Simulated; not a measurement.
# How long does PBE0 take for C4H10Cl2GeO2?

C4H10Cl2GeO2 has 19 atoms, and is taken here with a charge of +1 and with spin multiplicity 2. A run at the PBE0-D4/def2-TZVP level (368 basis functions) finished in 82 s, on 4 threads of an Arm Neoverse V1.

Neighbour distances include: Ge–Cl 2.15 Å, Ge–O 1.74 Å, C–O 1.42 Å, C–C 1.51 Å. Single points, computed with an electronic-structure code. Settings: def2-TZVP (368 functions); unrestricted; no search from other starts. Each run used 4 threads of an Arm Neoverse V1.

| Method | Energy (hartree) | Wall time | Notes |
| --- | --- | --- | --- |
| PBE-D4 | −3305.18083 | 30 s | started from an earlier run |
| LC-ωPBE | −3305.47767 | 55 s | started from an earlier run |
| PBE0-D4 | −3305.30866 | 82 s |  |

No ratio to PBE-D4 is drawn for LC-ωPBE or PBE0-D4, because of different settings or a start from an earlier run.

The PBE0-D4 run was launched with `dft run in.yaml --threads 4 --pin off --events-out ev --progress --plain --max-ram 6963MiB`.

Times are wall-clock times, each measured once on a shared host, where other jobs can slow it. The program was a development build of December 2026, and later builds may differ in speed. The results hold for the settings shown, and need not be converged.
